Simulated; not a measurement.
# The cost of calculations on Ba4Hf3ZrO12

The system is a periodic cell of composition Ba4Hf3ZrO12. A run at the r²SCAN level (40 atoms, 1×1×1 shifted k mesh) needed 3.6 s, on one NVIDIA GB300 GPU and 8 threads of an Arm Neoverse V2. Every run below took under ten seconds.

Cell: 40 atoms, edges of 8.324 Å, angles of 90°, 14.42 Å³ per atom. Single point with forces, populations and analysis of states, computed with an electronic-structure code. Settings: plane waves to 500 eV with PAW; a 1×1×1 shifted k mesh; no spin polarisation; symmetry off. r²SCAN took 3.6 s on one NVIDIA GB300 GPU and 8 threads of an Arm Neoverse V2. Result: gap 4.93 eV, largest force 0.068 eV/Å.

Starting cell: 40 atoms, edges of 8.327 Å, angles of 90°, 14.43 Å³ per atom. Relaxation of the atoms and part of the cell, run with an electronic-structure code. Further output: populations. Settings: plane waves to 420 eV with PAW; a 1×1×1 shifted k mesh; no spin polarisation; symmetry off. PBEsol took 6.4 s on one NVIDIA GB300 GPU and 8 threads of an Arm Neoverse V2. Result: relaxed volume 14.42 Å³/atom, gap 4.32 eV.

The r²SCAN run was launched with `dft run in.yaml --threads 8 --pin off --max-ram 118750MiB --runs-dir r --events-out ev --progress --plain --backend cuda --devices 0,`.

Times are wall-clock times, each measured once on a host shared with other jobs, which makes it rough. Other jobs may have used the GPU too. The program was a development build of December 2026, and later builds may differ in speed. Gaps are read on the k mesh, which can miss the band edges. The 1×1×1 mesh is coarse, and a denser one would cost more. Results belong to these settings; their convergence is not shown here.
